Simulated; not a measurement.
# What PBEsol and HSE06 cost for VZn31Se32

The system is a supercell of composition VZn31Se32 with a charge of +3 per cell. A run at the HSE06 level (64 atoms, 1×1×1 shifted k mesh) took 47 s, on one NVIDIA GB200 GPU and 8 threads of an Arm Neoverse V2.

Cell: 64 atoms, edges of 11.267 Å, angles of 90°, 22.35 Å³ per atom. Single point with forces, populations and analysis of states, computed with an electronic-structure code. Settings: plane waves to 420 eV with PAW; a 1×1×1 shifted k mesh; no spin polarisation; symmetry off. HSE06 took 47 s on one NVIDIA GB200 GPU and 8 threads of an Arm Neoverse V2. Result: gap 1.17 eV, largest force 0.460 eV/Å.

Starting cell: 64 atoms, edges of 11.267 Å, angles of 90°, 22.35 Å³ per atom. Its atoms' positions may differ from those above. Relaxation of the atoms, computed with an electronic-structure code. Further output: populations. Settings: plane waves to 420 eV with PAW; a 1×1×1 shifted k mesh; no spin polarisation; symmetry off. PBEsol took 5.9 s on one NVIDIA GB200 GPU and 8 threads of an Arm Neoverse V2. Result: gap 0.56 eV.

The HSE06 run was launched with `dft run in.yaml --threads 8 --pin off --max-ram 118750MiB --runs-dir r --events-out ev --progress --plain --backend cuda --devices 0, --max-vram 170GiB`.

Times are wall-clock times, each measured once on a host shared with other jobs, which makes it rough. Other jobs may have used the GPU too. The times of the program are those of a development build of December 2026. Gaps lie between the cell's highest filled and lowest empty level on the k mesh. Results belong to these settings; their convergence is not shown here.
